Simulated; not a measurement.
# Timings for C2H3NTe: BLYP, CCSD(T) and more

C2H3NTe (SMILES NC#C[TeH]) has 7 atoms, and is taken here as neutral and with spin multiplicity 1. A run at the CCSD(T)/def2-TZVPP level (185 basis functions) took 1.9 min, on 2 threads of an Arm Neoverse V1.

Neighbour distances include: C–Te 2.00 Å, C–N 1.33 Å, C–C 1.21 Å, Te–H 1.67 Å. Single points, computed with an electronic-structure code. Settings: core potential. Each run used 2 threads of an Arm Neoverse V1.

| Method | Basis | Energy (hartree) | Correlation energy (hartree) | HOMO–LUMO gap (eV) | Dipole (D) | Wall time | Notes |
| --- | --- | --- | --- | --- | --- | --- | --- |
| BLYP-D4 | def2-TZVPP (185 functions) | −400.68185 | – | 3.69 | – | 2.5 s |  |
| revPBE-D4 | def2-TZVPP (185 functions) | −400.78996 | – | 3.78 | – | 2.2 s |  |
| B97M-V | def2-TZVPP (185 functions) | −400.74590 | – | 4.14 | – | 9.0 s |  |
| r²SCAN-D4 | def2-TZVPP (185 functions) | −400.79041 | – | 4.19 | 2.32 | 6.0 s | also forces |
| BHLYP-D4 | def2-TZVPP (185 functions) | −400.62875 | – | 7.30 | – | 4.1 s |  |
| HSE06-D4 | def2-TZVPP (185 functions) | −400.61023 | – | 4.84 | – | 3.3 s |  |
| PBE0-D4 | def2-TZVPP (185 functions) | −400.61930 | – | 5.60 | – | 3.0 s |  |
| PBE-QIDH | def2-TZVPP (185 functions) | −400.42747 | – | – | – | 6.5 s | 7 frozen orbitals |
| MP2 | def2-QZVPP (343 functions) | −400.07901 | −1.16696 | – | – | 17 s | 7 frozen orbitals |
| RPA@PBE | def2-TZVPP (185 functions) | −400.25548 | −1.39540 | – | – | 6.5 s | 7 frozen orbitals |
| CCSD(T) | def2-TZVPP (185 functions) | −399.90487 | −1.00051 | – | – | 1.9 min | 7 frozen orbitals |

On like hardware and at like settings, PBE-QIDH/def2-TZVPP took about 2.7 times as long as BLYP-D4/def2-TZVPP, RPA@PBE/def2-TZVPP about 2.7 times and CCSD(T)/def2-TZVPP about 46 times. No ratio to BLYP-D4/def2-TZVPP is drawn for r²SCAN-D4/def2-TZVPP or MP2/def2-QZVPP, since the runs differ in settings.

The CCSD(T)/def2-TZVPP run was launched with `dft run in.yaml --threads 2 --pin off --events-out ev --progress --plain --max-ram 4352MiB`.

Times are wall-clock times, each measured once on a host shared with other jobs, which makes it rough. The times of the program are those of a development build of December 2026. Unless noted, its times include a search for a lower state from other starts. Results belong to these settings; their convergence is not shown here.
